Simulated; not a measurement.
# How long does CCSDT(Q) take for GaBNH?

GaBNH has 4 atoms, and is taken here as neutral and with spin multiplicity 3, which need not be its ground state. A run at the CCSDT(Q)/cc-pVDZ level (60 basis functions) finished in 2.0 min, on 1 thread of an Arm Neoverse V2. Every run below took under five minutes.

Neighbour distances: Ga–N 1.70 Å, Ga–B 1.91 Å, B–H 1.18 Å. Single points, computed with an electronic-structure code. Settings: cc-pVDZ (60 functions). Hardware for each run: 1 thread of an Arm Neoverse V2.

| Method | Energy (hartree) | Correlation energy (hartree) | Wall time | Notes |
| --- | --- | --- | --- | --- |
| BLYP | −2004.85264 | – | 16 s | unrestricted |
| PBE | −2004.40449 | – | 11 s | unrestricted |
| r²SCAN | −2004.74555 | – | 32 s | unrestricted |
| HF | −2002.74942 | – | 7.0 s | unrestricted |
| B3LYP | −2004.85091 | – | 3.5 s | unrestricted |
| PBE0 | −2004.44328 | – | 9.5 s | unrestricted |
| ωB97M-V | −2004.65423 | – | 33 s | unrestricted |
| B2PLYP | −2004.29098 | – | 16 s | 16 frozen orbitals; unrestricted |
| RPA@PBE | −2003.14633 | −0.46861 | 15 s | 16 frozen orbitals; unrestricted |
| CCSD(T) | −2003.02103 | −0.27161 | 45 s | 16 frozen orbitals; unrestricted |
| CCSDT(Q) | −2003.03313 | −0.31410 | 2.0 min | 16 frozen orbitals; restricted open-shell |

No ratio to PBE is drawn for the higher levels, because of different settings or searches for a lower state. ⟨S²⟩ of the unrestricted determinant reaches 2.78, against 2.00 for a pure spin state. The T1 diagnostic reaches 0.078, so coupled cluster is less dependable here than usual.

The CCSDT(Q) run was launched with `dft run in.yaml --threads 1 --pin off --events-out ev --progress --plain --max-ram 2393MiB`.

Times are wall-clock times, each measured once on a shared host, where other jobs can slow it. The program was a development build of December 2026, and later builds may differ in speed. Unless noted, its times include a search for a lower state from other starts. Results belong to these settings; their convergence is not shown here.
